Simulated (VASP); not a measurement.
# ZnAu (Pm-3m) in VASP: elastic constants with PBEsol

Aim: the elastic constants of ZnAu with PBEsol.

Everything below comes from runs of VASP 6.6.1. Logs are shortened: lines on timing, memory, paths and dates and some standing lists are left out, and cuts for length are marked.

## Step 1: The cell of the first run

It takes space group Pm-3m (No. 221, cubic). Conventional cell: a = 3.126 Å, b = 3.126 Å, c = 3.126 Å, α = 90.00°, β = 90.00°, γ = 90.00°. Within 3.6 Å of Zn (site symmetry m-3m) lie 8 Au at 2.71 Å and 6 Zn at 3.13 Å. Within 3.6 Å of Au (site symmetry m-3m) lie 8 Zn at 2.71 Å and 6 Au at 3.13 Å.

## Step 2: Elastic constants, PBEsol

Input file INCAR:

```
ALGO = Normal
EDIFF = 1E-8
ENCUT = 600
GGA = PS
IBRION = 6
ISIF = 3
ISMEAR = 1
LASPH = True
LCHARG = False
LREAL = False
LWAVE = False
NBANDS = 18
NELM = 80
NFREE = 2
NSW = 1
POTIM = 0.015
PREC = Accurate
SIGMA = 0.25
```

Input file KPOINTS:

```
k-points
0
Gamma
  4 4 4
```

Input file POSCAR:

```
ZnAu
1.0
    3.1255142242      0.0000000000      0.0000000000
    0.0000000000      3.1255142242      0.0000000000
    0.0000000000      0.0000000000      3.1255142242
Zn Au
1 1
Direct
    0.5000000000      0.5000000000      0.5000000000
    0.0000000000      0.0000000000      0.0000000000
```

Potentials or basis: VASP PAW PBE potentials, release 64 (Zn, Au).

Started as:

```sh
cat potpaw_PBE.64/Zn/POTCAR potpaw_PBE.64/Au/POTCAR > POTCAR
mpirun -np 1 vasp_std > vasp.out
```

OUTCAR:

```text
EDIFF = 1E-8
   ENCUT = 600
   GGA = PS
   IBRION = 6
   ISIF = 3
   ISMEAR = 1
   LASPH = True
   LREAL = False
   NELM = 80
   NFREE = 2
   NSW = 1
   POTIM = 0.015
   PREC = Accurate

 ion  position               nearest neighbor table
   1  0.500  0.500  0.500-   2 2.71   2 2.71   2 2.71   2 2.71   2 2.71   2 2.71   2 2.71   2 2.71

   2  0.000  0.000  0.000-   1 2.71   1 2.71   1 2.71   1 2.71   1 2.71   1 2.71   1 2.71   1 2.71

  LATTYP: Found a simple cubic cell.
 ALAT       =     3.1255142242

  Lattice vectors:

 A1 = (   3.1255142242,   0.0000000000,   0.0000000000)
 A2 = (   0.0000000000,   3.1255142242,   0.0000000000)
 A3 = (   0.0000000000,   0.0000000000,   3.1255142242)

Analysis of symmetry for initial positions (statically):
=====================================================================
 Subroutine PRICEL returns:
 Original cell was already a primitive cell.

 Routine SETGRP: Setting up the symmetry group for a
 simple cubic supercell.

 Subroutine GETGRP returns: Found 48 space group operations
[... 9 lines left out ...]

 Routine SETGRP: Setting up the symmetry group for a
 simple cubic supercell.

 Subroutine GETGRP returns: Found 48 space group operations
[... 11 lines left out ...]
                                     Primitive cell

  volume of cell :      30.5326

  direct lattice vectors                    reciprocal lattice vectors
     3.125514224  0.000000000  0.000000000     0.319947352  0.000000000  0.000000000
     0.000000000  3.125514224  0.000000000     0.000000000  0.319947352  0.000000000
     0.000000000  0.000000000  3.125514224     0.000000000  0.000000000  0.319947352

  length of vectors
     3.125514224  3.125514224  3.125514224     0.319947352  0.319947352  0.319947352

  position of ions in fractional coordinates (direct lattice)
     0.500000000  0.500000000  0.500000000
     0.000000000  0.000000000  0.000000000

  ion indices of the primitive-cell ions
   primitive index   ion index
                 1           1
                 2           2

----------------------------------------------------------------------------------------

 KPOINTS: k-points

Automatic generation of k-mesh.
 Grid dimensions read from file:
 generate k-points for:    4    4    4

 Generating k-lattice:

  Cartesian coordinates                     Fractional coordinates (reciprocal lattice)
     0.079986838  0.000000000  0.000000000     0.250000000  0.000000000  0.000000000
     0.000000000  0.079986838  0.000000000     0.000000000  0.250000000  0.000000000
     0.000000000  0.000000000  0.079986838     0.000000000  0.000000000  0.250000000

  Length of vectors
     0.079986838  0.079986838  0.079986838

  Shift w.r.t. Gamma in fractional coordinates (k-lattice)
     0.000000000  0.000000000  0.000000000

 Subroutine IBZKPT returns following result:
 ===========================================

 Found     10 irreducible k-points:

 Following reciprocal coordinates:
[... 43 lines left out ...]
   EFERMI =   0.00;   METHOD = LEGACY
   ISMEAR =     1;   SIGMA  =   0.25  broadening in eV -4-tet -1-fermi 0-gaus
   EFERMI_NEDOS =   21; number of points for ismear=-14 and -15
   IALGO  =     38    algorithm
   IMIX   =      4    mixing-type and parameters
     AMIX     =   0.40;   BMIX     =  1.00
     AMIX_MAG =   1.60;   BMIX_MAG =  1.00
  volume/ion in A,a.u.               =      15.27       103.02
  Fermi-wavevector in a.u.,A,eV,Ry     =   1.489576  2.814890 30.189100  2.218836
  Thomas-Fermi vector in A             =   2.602467
   LORBIT       =      0    0 simple, 1 ext, 2 COOP (PROOUT), +10 PAW based schemes
   GGA     = PS    functional components
   LHFCALC =     F    Hartree Fock is set to
   AEXX    =    0.0000 exact exchange contribution
   IVDW    =     0    specifies the selected vdW correction
   LEPSILON=     F    determine dielectric tensor
   LRPA    =     F    only Hartree local field effects (RPA)
 finite differences with symmetry
 non-spin polarized calculation
 Methfessel and Paxton  Order N= 1 SIGMA  =   0.25
  energy-cutoff  :      600.00
  volume of cell :       30.53
 maximum number of plane-waves:      1064
 NGX is ok and might be reduce to    28
   NGX = 13   NGY = 13   NGZ = 13

--------------------------------------- Ionic step        1  -------------------------------------------

 number of electron      23.0000007 magnetization

 Free energy of the ion-electron system (eV)
  ---------------------------------------------------
  ext. energy  EPLUGINS =         0.00000000
  ---------------------------------------------------
  free energy    TOTEN  =        -5.92513176 eV

  energy without entropy =       -5.90643809  energy(sigma->0) =       -5.91890054

------------------------ aborting loop because EDIFF is reached ----------------------------------------

  FORCE on cell =-STRESS in cart. coord.  units (eV):
  Direction    XX          YY          ZZ          XY          YZ          ZX
  --------------------------------------------------------------------------------------
  -------------------------------------------------------------------------------------
  Total        0.0353048      0.0353048      0.0353048     -0.0000000     -0.0000000      0.0000000
  in kB        1.8525914      1.8525914      1.8525914     -0.0000000     -0.0000000      0.0000000
  external PRESSURE =       1.8525914 kB  Pullay stress =       0.0000000 kB
[... 89 lines left out ...]
  FREE ENERGIE OF THE ION-ELECTRON SYSTEM (eV)
  ---------------------------------------------------
  free  energy   TOTEN  =        -5.9253394862 eV

  energy  without entropy=       -5.9103808360  energy(sigma->0) =       -5.92035327

[... ionic steps 4 to 14 ...]

--------------------------------------- Ionic step       15  -------------------------------------------

 number of electron      23.0000002 magnetization

------------------------ aborting loop because EDIFF is reached ----------------------------------------
[... 67 lines left out ...]
--------------------------------------- Ionic step       17  -------------------------------------------

 number of electron      23.0000008 magnetization

 Free energy of the ion-electron system (eV)
  ---------------------------------------------------
  ext. energy  EPLUGINS =         0.00000000
  ---------------------------------------------------
  free energy    TOTEN  =        -5.92473023 eV

  energy without entropy =       -5.90603494  energy(sigma->0) =       -5.91849847

 E-fermi :   7.6665     XC(G=0): -12.6539

 val. band max:        7.6665041641   @ k =   0.2500   0.5000   0.5000
 cond. band min:       8.0567103687   @ k =   0.5000   0.5000   0.0000
 fundamental gap:      0.3902062045
 Fermi energy:         7.6665451011

 k-point     1 :       0.0000    0.0000    0.0000
  band No.  band energies     occupation
      1      -3.6919      2.00000
      2      -1.0431      2.00000
      3      -1.0427      2.00000
      4      -0.2918      2.00000
      5      -0.2915      2.00000
      6      -0.2915      2.00000
[... 396 lines left out ...]
  FREE ENERGIE OF THE ION-ELECTRON SYSTEM (eV)
  ---------------------------------------------------
  free  energy   TOTEN  =        -5.9247302313 eV

  energy  without entropy=       -5.9060349414  energy(sigma->0) =       -5.91849847

 INTERNAL STRAIN TENSORS FROM STRAINED CELLS
 ============================================

 INTERNAL STRAIN TENSOR FOR ION    1 for displacements in x,y,z  (eV/Angst):
          X           Y           Z          XY          YZ          ZX
  --------------------------------------------------------------------------------
  x     0.00000     0.00000     0.00000     0.00000     0.00000     0.00000
  y     0.00000     0.00000     0.00000     0.00000     0.00000     0.00000
  z     0.00000     0.00000     0.00000     0.00000     0.00000     0.00000

 INTERNAL STRAIN TENSORS FROM DISPLACED ATOMS
 ============================================

 INTERNAL STRAIN TENSOR FOR ION    1 for displacements in x,y,z  (eV/Angst):
          X           Y           Z          XY          YZ          ZX
  --------------------------------------------------------------------------------
  x     0.00000     0.00000     0.00000     0.00000     0.00000     0.00000
  y     0.00000     0.00000     0.00000     0.00000     0.00000     0.00000
  z     0.00000     0.00000     0.00000     0.00000     0.00000     0.00000

 INTERNAL STRAIN TENSOR FOR ION    2 for displacements in x,y,z  (eV/Angst):
          X           Y           Z          XY          YZ          ZX
  --------------------------------------------------------------------------------
  x     0.00000     0.00000     0.00000     0.00000     0.00000     0.00000
  y     0.00000     0.00000     0.00000     0.00000     0.00000     0.00000
  z     0.00000     0.00000     0.00000     0.00000     0.00000     0.00000

 Eigenvectors and eigenvalues of the dynamical matrix
 ----------------------------------------------------

   1 f  =    4.221782 THz    26.526237 2PiTHz  140.823483 cm-1    17.459879 meV
             X         Y         Z           dx          dy          dz
      1.562757  1.562757  1.562757     0.866963   -0.000000    0.000000
      0.000000  0.000000  0.000000    -0.498373   -0.000000    0.000000
[... 21 lines left out ...]
   6 f/i=    0.004229 THz     0.026570 2PiTHz    0.141053 cm-1     0.017488 meV
             X         Y         Z           dx          dy          dz
      1.562757  1.562757  1.562757     0.318870   -0.382256   -0.024032
      0.000000  0.000000  0.000000     0.554703   -0.664967   -0.041806

--------------------------------------------------------------------------------------------------------

 ELASTIC MODULI CONTR FROM IONIC RELAXATION (kBar)
 Direction    XX          YY          ZZ          XY          YZ          ZX
 --------------------------------------------------------------------------------
 XX           0.0000      0.0000      0.0000      0.0000      0.0000      0.0000
 YY           0.0000      0.0000      0.0000      0.0000      0.0000      0.0000
 ZZ           0.0000      0.0000      0.0000      0.0000      0.0000      0.0000
 XY           0.0000      0.0000      0.0000      0.0000      0.0000      0.0000
 YZ           0.0000      0.0000      0.0000      0.0000      0.0000      0.0000
 ZX           0.0000      0.0000      0.0000      0.0000      0.0000      0.0000
 --------------------------------------------------------------------------------

 TOTAL ELASTIC MODULI (kBar)
 Direction    XX          YY          ZZ          XY          YZ          ZX
 --------------------------------------------------------------------------------
 XX          18.4504   2248.5911   2248.5911      0.0000      0.0000      0.0000
 YY        2248.5911     18.4504   2248.5911     -0.0000      0.0000     -0.0000
 ZZ        2248.5911   2248.5911     18.4504      0.0000      0.0000      0.0000
 XY           0.0000     -0.0000      0.0000    -81.6056      0.0000      0.0000
 YZ           0.0000      0.0000      0.0000      0.0000    -81.6056      0.0000
 ZX           0.0000     -0.0000      0.0000      0.0000      0.0000    -81.6056
 --------------------------------------------------------------------------------
```

Run time: 2.3 min. Hardware: 1 thread of Intel Xeon Platinum 8488C (Sapphire Rapids), shared host; peak memory 0.19 GiB.

What came out:

- Elastic constants C11, C12, C44: 2, 225, -8 GPa
- Voigt bulk modulus: 151 GPa
- Highest phonon frequency at Γ, LO-TO splitting left out: 141 cm⁻¹

Phonon frequencies in cm⁻¹ (negative: imaginary):
| q point | frequencies |
| --- | --- |
| (0.000, 0.000, 0.000) | 0 0 0 141 141 141 |

Elastic tensor in Voigt notation (GPa, in the Cartesian axes of the cell as first typed):
```
  2 225 225   0   0   0
225   2 225   0   0   0
225 225   2   0   0   0
  0   0   0  -8   0   0
  0   0   0   0  -8   0
  0   0   0   0   0  -8
```

Clamped-ion elastic tensor (GPa):
```
  2 225 225   0   0   0
225   2 225   0   0   0
225 225   2   0   0   0
  0   0   0  -8   0   0
  0   0   0   0  -8   0
  0   0   0   0   0  -8
```

Note on the elastic constants: the cell is under a pressure of 0.19 GPa, the mean of the first three numbers on OUTCAR's first "in kB" line. VASP's IBRION = 6 tables leave the pressure out of the nine constants of the upper-left block (C11, C12, …, C33). This is a convention, and it matters only for a stressed cell: the moduli and the test of stability need the slopes of stress against strain, which include it. So 0.19 GPa was added to those nine, and the others, such as C44, are unchanged. The table in the OUTCAR excerpt is as VASP printed it.

Caveat: the k points lie up to 0.50 Å⁻¹ apart; the elastic tensor has a negative eigenvalue, so either the cell is unstable as it stands or the mesh is too thin; the PAW data sets were made with another functional, which shifts forces and pressure a little; spin-orbit coupling is left out, which moves the levels of the heavy elements.
